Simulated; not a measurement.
How long does CCSD(T) take for CH2BIZn?

CH2BIZn has 6 atoms, and is taken here as neutral and with spin multiplicity 1. A run at the CCSD(T)/def2-SVP level (95 basis functions) took 24 s, on 1 thread of an Arm Neoverse V1. Every run below took under a minute.

Neighbour distances include: Zn–I 2.47 Å, Zn–C 1.96 Å, Zn–B 2.53 Å, B–C 1.37 Å. Single points, computed with an electronic-structure code. Settings: core potential. Each one ran with 1 thread of an Arm Neoverse V1.

Method   Basis                       Energy (hartree)  Correlation energy (hartree)  HOMO–LUMO gap (eV)  Dipole (D)  Wall time  Notes
PBE0     def2-TZVPD (202 functions)  −2140.96881       –                             5.40                1.55        17 s       also forces
MP2      def2-TZVPP (204 functions)  −2139.79371       −1.57979                      –                   –           11 s       11 frozen orbitals
CCSD(T)  def2-SVP (95 functions)     −2138.60727       −0.71814                      –                   –           24 s       11 frozen orbitals

No ratio to PBE0/def2-TZVPD is drawn for MP2/def2-TZVPP or CCSD(T)/def2-SVP, since the runs differ in settings.

The CCSD(T)/def2-SVP run was launched with:
    dft run input.yaml --threads 1 --pin off --max-ram 2610MiB --events-out events.jsonl --progress --plain --runs-dir runs

Times are wall-clock times, each measured once on a host shared with other jobs, which makes it rough. The times of the program are those of a development build of December 2026. Unless noted, its times include a search for a lower state from other starts. The results hold for the settings shown, and need not be converged.
